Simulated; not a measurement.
# In12Sb12H32: results and run times by method

In12Sb12H32 has 56 atoms, and is taken here with a charge of +1 and with spin multiplicity 2. A run at the PBE0-D4/def2-TZVP level (1392 basis functions) finished in 49 s, on one NVIDIA H100 GPU and 11 threads of an AMD EPYC 7R13 (Zen 3).

Neighbour distances: In–Sb 2.79 to 2.94 Å, Sb–H 1.70 to 1.71 Å, In–H 1.72 to 1.74 Å. Single points, run with an electronic-structure code. Settings: def2-TZVP (1392 functions); unrestricted; no search from other starts; density fitting; core potential. Each one ran with one NVIDIA H100 GPU and 11 threads of an AMD EPYC 7R13 (Zen 3).
- PBE-D4 (started from an earlier run): 21 s; energy −5184.19089 hartree
- PBE0-D4: 49 s; energy −5184.35551 hartree

No ratio is drawn from the two times, since the runs differ in settings.

The PBE0-D4 run was launched with `dft run in.yaml --threads 11 --pin off --events-out ev --progress --plain --max-ram 110592MiB --backend cuda --devices 0, --max-vram 75GiB`.

Each time is the wall time of a single run on a shared host, where other jobs can slow it. The times of the program are those of a development build of December 2026. Results belong to these settings; their convergence is not shown here.
